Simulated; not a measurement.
# CH4LiNSi: results and run times by method

CH4LiNSi has 8 atoms, and is taken here as neutral and with spin multiplicity 1. A run at the CCSD(T)/def2-TZVPP level (179 basis functions) needed 32 s, on 2 threads of an Arm Neoverse V1. Every run below took under a minute.

Neighbour distances include: Si–N 1.89 Å, Li–Si 2.39 Å, C–N 1.26 Å, Li–N 1.86 Å. Single points, run with an electronic-structure code. Settings: def2-TZVPP (179 functions). Each run used 2 threads of an Arm Neoverse V1.

| Method | Energy (hartree) | Correlation energy (hartree) | HOMO–LUMO gap (eV) | Wall time | Notes |
| --- | --- | --- | --- | --- | --- |
| PBE-D4 | −392.02449 | – | – | 2.1 s |  |
| r²SCAN-D4 | −392.22301 | – | – | 4.2 s |  |
| B3LYP-D4 | −392.35607 | – | – | 2.6 s |  |
| PBE0-D4 | −392.05896 | – | 4.38 | 2.8 s |  |
| ωB97M-V | −392.24253 | – | – | 9.0 s |  |
| CCSD(T) | −391.65434 | −0.59550 | – | 32 s | 7 frozen orbitals |

On like hardware and at like settings, r²SCAN-D4 took about 2.0 times as long as PBE-D4, ωB97M-V about 4.3 times and CCSD(T) about 15 times.

The CCSD(T) run was launched with `dft run in.yaml --threads 2 --pin off --events-out ev --progress --plain --max-ram 4352MiB`.

Times are wall-clock times, each measured once on a host shared with other jobs, which makes it rough. The program was a development build of December 2026, and later builds may differ in speed. Unless noted, its times include a search for a lower state from other starts. Results belong to these settings; their convergence is not shown here.
